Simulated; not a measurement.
How long does MP2 take for C4H6O?

C4H6O has 11 atoms, and is taken here with a charge of −1 and with spin multiplicity 2. A run at the MP2/aug-cc-pVTZ level (368 basis functions) finished in 6.1 min, on 4 threads of an Arm Neoverse V1.

Neighbour distances: C–O 1.21 Å, C–C 1.34 to 1.49 Å, C–H 1.09 to 1.11 Å. Single point, run with an electronic-structure code. Settings: 6-31G (57 functions); unrestricted. r²SCAN0 took 2.1 s on 4 threads of an Arm Neoverse V2. Result: energy −230.96514 hartree.

Another geometry was used too. Neighbour distances: C–O 1.21 Å, C–C 1.33 to 1.48 Å, C–H 1.09 to 1.11 Å. Single point with forces, run with an electronic-structure code. Settings: aug-cc-pVTZ (368 functions); unrestricted. MP2 (5 frozen orbitals) took 6.1 min on 4 threads of an Arm Neoverse V1. Result: energy −230.76883 hartree, correlation energy −0.89985 hartree.

The MP2/aug-cc-pVTZ run was launched with:
    dft run in.yaml --threads 4 --pin off --events-out ev --progress --plain --max-ram 10444MiB

Each time is the wall time of a single run on a shared host, where other jobs can slow it. The times of the program are those of a development build of December 2026. Unless noted, its times include a search for a lower state from other starts. The results hold for the settings shown, and need not be converged.
